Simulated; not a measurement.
# What PBE and HSE06 cost for CaGa63O95

The system is a supercell of composition CaGa63O95. A run at the HSE06 level (159 atoms, 1×1×1 k mesh) took 1.8 min, on one NVIDIA H100 GPU and 4 threads of an AMD EPYC 7R13 (Zen 3), building on an earlier run.

Cell: 159 atoms, edges of 12.456, 12.333 and 11.754 Å, angles of 90°, 103.7° and 90°, 11.03 Å³ per atom. Single points with forces, run with an electronic-structure code. Settings: spin-polarised; total moment held. Hardware for each run: one NVIDIA H100 GPU and 4 threads of an AMD EPYC 7R13 (Zen 3).
- PBE (plane waves to 420 eV with PAW (an earlier set); 2×2×2 shifted mesh; started from an earlier run; also populations, field gradients and analysis of states): 74 s; gap 0.79 eV, largest force 0.181 eV/Å, net moment 1.00 μB
- r²SCAN (plane waves to 500 eV with PAW (an earlier set); 1×1×1 mesh): 6.0 s; gap 1.19 eV, largest force 0.330 eV/Å, net moment 1.00 μB
- HSE06 (plane waves to 420 eV with PAW (an earlier set); 1×1×1 mesh; started from an earlier run; also populations, field gradients and analysis of states): 1.8 min; gap 1.78 eV, largest force 0.378 eV/Å, net moment 1.00 μB

No ratio to PBE is drawn for r²SCAN or HSE06, since the runs differ in settings.

Times are wall-clock times, each measured once on a host shared with other jobs, which makes it rough. Other jobs may have used the GPU too. The program was a development build of December 2026, and later builds may differ in speed. With spin, its times can include a search for a lower state. Gaps lie between the cell's highest filled and lowest empty level on the k mesh. The results hold for the settings shown, and need not be converged.
